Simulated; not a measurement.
# Timings for BeCdSe2: PBE, G₀W₀@PBE and more

The system is a crystal of composition BeCdSe2. A run at the G₀W₀@PBE level (4 atoms, 4×4×2 k mesh) finished in 14 min, on 2 threads of an Arm Neoverse V1.

Cell: 4 atoms, space group P-4m2, edges of 3.914, 3.914 and 5.871 Å, angles of 90°, 22.48 Å³ per atom. Single points, computed with an electronic-structure code. Settings: no spin polarisation.

| Method | Basis | k mesh | Gap (eV) | Pressure (GPa) | Largest force (eV/Å) | Wall time | Hardware | Notes |
| --- | --- | --- | --- | --- | --- | --- | --- | --- |
| PBE | PAW, 420 eV | 6×6×4 | 1.52 | 1.2 | 0.128 | 5.5 s | 2 threads, Arm Neoverse V1 | also forces, stress and bands on a path |
| r²SCAN | PAW, 500 eV | 6×6×4 | 2.04 | 0.0 | 0.000 | 9.6 s | 2 threads, Arm Neoverse V1 | also forces and stress |
| HSE06 | PAW, 420 eV | 4×4×2 | 2.48 | −0.1 | 0.049 | 17 s | 4 threads, Arm Neoverse V1 | also forces and stress |
| G₀W₀@HSE06 | PAW, 420 eV | 4×4×2 | 2.96 | – | – | 7.0 min | 2 threads, Arm Neoverse V1 | 338 empty bands; screening to 140 eV; contour deformation |
| G₀W₀@LDA | PAW, 420 eV | 4×4×2 | 2.33 | – | – | 3.7 min | 2 threads, Arm Neoverse V1 | 338 empty bands; screening to 140 eV; contour deformation |
| G₀W₀@PBE | PAW, 420 eV | 4×4×2 | 2.48 | – | – | 14 min | 2 threads, Arm Neoverse V1 | 621 empty bands; screening to 210 eV; contour deformation |

No ratio to PBE is drawn for the higher levels, since the runs differ in hardware or settings. The 2.96 eV of G₀W₀@HSE06 is a quasiparticle gap; its starting point has 2.48 eV.

The G₀W₀@PBE run was launched with `dft run input.yaml --threads 2 --pin off --max-ram 3686MiB --backend cpu --events-out ev --progress --plain --runs-dir out`.

Times are wall-clock times, each measured once on a shared host, where other jobs can slow it. The program was a development build of December 2026, and later builds may differ in speed. Gaps are read on the k mesh, which can miss the band edges. The results hold for the settings shown, and need not be converged.
